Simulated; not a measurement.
# Timings for CH8BGaGe: BLYP, CCSD(T) and more

CH8BGaGe (SMILES [BH2][GaH][GeH2][CH3]) has 12 atoms, and is taken here as neutral and with spin multiplicity 1. A run at the CCSD(T)/def2-TZVPP level (270 basis functions) needed 14 s, on one NVIDIA H100 GPU and 2 threads of an AMD EPYC 7R13 (Zen 3).

Neighbour distances include: Ga–Ge 2.46 Å, Ge–C 1.96 Å, Ga–B 2.06 Å, Ge–H 1.55 Å. Single points, computed with an electronic-structure code.

| Method | Basis | Energy (hartree) | Correlation energy (hartree) | HOMO–LUMO gap (eV) | Dipole (D) | Wall time | Hardware | Notes |
| --- | --- | --- | --- | --- | --- | --- | --- | --- |
| BLYP-D4 | def2-TZVPP (270 functions) | −4069.69669 | – | 2.81 | – | 4.4 s | 2 threads, AMD EPYC 7R13 (Zen 3) |  |
| revPBE-D4 | def2-TZVPP (270 functions) | −4069.30685 | – | 2.85 | – | 4.2 s | 2 threads, AMD EPYC 7R13 (Zen 3) |  |
| B97M-V | def2-TZVPP (270 functions) | −4068.86307 | – | 3.29 | – | 18 s | 2 threads, AMD EPYC 7R13 (Zen 3) |  |
| r²SCAN-D4 | def2-TZVPP (270 functions) | −4069.54063 | – | 3.34 | 0.44 | 8.5 s | 2 threads, AMD EPYC 7R13 (Zen 3) | also forces |
| HF | def2-mTZVPP (150 functions) | −4065.79881 | – | – | 0.49 | 2.9 s | 2 threads, AMD EPYC 7R13 (Zen 3) | no search from other starts; also forces |
| HSE06-D4 | def2-TZVPP (270 functions) | −4068.99889 | – | 3.97 | – | 8.0 s | 2 threads, AMD EPYC 7R13 (Zen 3) |  |
| LC-ωPBE | def2-TZVPP (270 functions) | −4069.03834 | – | 9.46 | – | 5.5 s | 2 threads, AMD EPYC 7R13 (Zen 3) |  |
| PBE0-D4 | def2-TZVPP (270 functions) | −4069.00476 | – | 4.73 | – | 7.5 s | 2 threads, AMD EPYC 7R13 (Zen 3) |  |
| B2PLYP | def2-TZVPP (270 functions) | −4068.79713 | – | – | – | 12 s | 2 threads, AMD EPYC 7R13 (Zen 3) | 20 frozen orbitals |
| MP2 | def2-QZVPP (532 functions) | −4067.19733 | −1.30216 | – | – | 27 s | 1 × NVIDIA H100 + 2 threads, AMD EPYC 7R13 (Zen 3) | 20 frozen orbitals |
| RPA@PBE | def2-TZVPP (270 functions) | −4067.04031 | −1.30782 | – | – | 9.5 s | 2 threads, AMD EPYC 7R13 (Zen 3) | 20 frozen orbitals |
| CCSD(T) | def2-TZVPP (270 functions) | −4066.65652 | −0.84650 | – | – | 14 s | 1 × NVIDIA H100 + 2 threads, AMD EPYC 7R13 (Zen 3) | 20 frozen orbitals |

At the same numerical settings on the same kind of machine, B97M-V/def2-TZVPP took about 4.0 times as long as BLYP-D4/def2-TZVPP, PBE0-D4/def2-TZVPP about 1.7 times and B2PLYP/def2-TZVPP about 2.7 times. No ratio to BLYP-D4/def2-TZVPP is drawn for some of the others, because of different hardware or settings or possibly different loads on the hosts. A busy host probably lengthened the runs of MP2/def2-QZVPP and CCSD(T)/def2-TZVPP.

The CCSD(T)/def2-TZVPP run was launched with `dft run in.yaml --threads 2 --pin off --events-out ev --progress --plain --max-ram 32768MiB --backend cuda --devices 0, --max-vram 18GiB`.

Each time is the wall time of a single run on a host shared with other jobs, which makes it rough. Other jobs may have used the GPU too. The program was a development build of December 2026, and later builds may differ in speed. Unless noted, its times include a search for a lower state from other starts. Results belong to these settings; their convergence is not shown here.
